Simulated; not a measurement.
# The cost of calculations on CH2BGaN

CH2BGaN has 6 atoms, and is taken here with a charge of +1 and with spin multiplicity 1. A run at the r²SCAN-D4/def2-SVP level (84 basis functions) took 0.98 s, on 1 thread of an Intel Xeon 6975P-C (Granite Rapids). Every run below took under ten seconds.

Neighbour distances: C–N 1.27 Å, B–N 1.28 Å, C–H 1.10 Å, B–H 1.14 Å. No bond of normal length joins CH2BN and Ga, which come within 2.50 Å. Single points, computed with an electronic-structure code. Each one ran with 1 thread of an Intel Xeon 6975P-C (Granite Rapids).

| Method | Basis | Energy (hartree) | HOMO–LUMO gap (eV) | Wall time | Notes |
| --- | --- | --- | --- | --- | --- |
| r²SCAN-D4 | def2-SVP (84 functions) | −2043.02690 | 1.58 | 0.98 s | no search from other starts |
| HF | STO-3G (35 functions) | −2017.26377 | – | 0.50 s |  |

No ratio is drawn from the two times, since the runs differ in settings.

The r²SCAN-D4/def2-SVP run was launched with `dft run input.yaml --threads 1 --pin off --max-ram 2610MiB --events-out events.jsonl --progress --plain --runs-dir runs`.

Times are wall-clock times, each measured once on a host shared with other jobs, which makes it rough. The program was a development build of December 2026, and later builds may differ in speed. Unless noted, its times include a search for a lower state from other starts. Results belong to these settings; their convergence is not shown here.
